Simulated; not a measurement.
# C15H24N3O3Pr: results and run times by method

C15H24N3O3Pr has 46 atoms, and is taken here as neutral and with spin multiplicity 3, which need not be its ground state. A run at the RPA@PBE/def2-SVP level (492 basis functions) took 30 s, on one NVIDIA H100 GPU and 2 threads of an AMD EPYC 7R13 (Zen 3), building on an earlier run. Every run below took under five minutes.

Neighbour distances include: Pr–O 2.29 to 2.30 Å, Pr–N 2.50 to 2.51 Å, Pr–C 3.40 to 3.41 Å, C–O 1.29 Å. Single points, run with an electronic-structure code. Settings: unrestricted; no search from other starts; core potential; started from an earlier run. Hardware for each run: one NVIDIA H100 GPU and 2 threads of an AMD EPYC 7R13 (Zen 3).

| Method | Basis | Energy (hartree) | Correlation energy (hartree) | Dipole (D) | Wall time | Notes |
| --- | --- | --- | --- | --- | --- | --- |
| PBE-D4 | def2-TZVP (888 functions) | −1492.39596 | – | 3.50 | 35 s | density fitting; also forces |
| r²SCAN-D4 | def2-TZVP (888 functions) | −1493.13941 | – | – | 37 s | density fitting |
| PBE0-D4 | def2-TZVP (888 functions) | −1492.42028 | – | – | 37 s | density fitting |
| r²SCAN0-D4 | def2-TZVP (888 functions) | −1492.93799 | – | – | 75 s | density fitting |
| MP2 | def2-SVP (492 functions) | −1488.78861 | −3.92736 | – | 38 s | 25 frozen orbitals |
| RPA@PBE | def2-SVP (492 functions) | −1490.60301 | −6.01894 | – | 30 s | 25 frozen orbitals |

No ratio to PBE-D4/def2-TZVP is drawn for the higher levels, since the runs differ in settings.

The RPA@PBE/def2-SVP run was launched with `dft run in.yaml --threads 2 --pin off --events-out ev --progress --plain --max-ram 22528MiB --backend cuda --devices 0, --max-vram 18GiB`.

Times are wall-clock times, each measured once on a shared host, where other jobs can slow it. Other jobs may have used the GPU too. The program was a development build of December 2026, and later builds may differ in speed. Results belong to these settings; their convergence is not shown here.
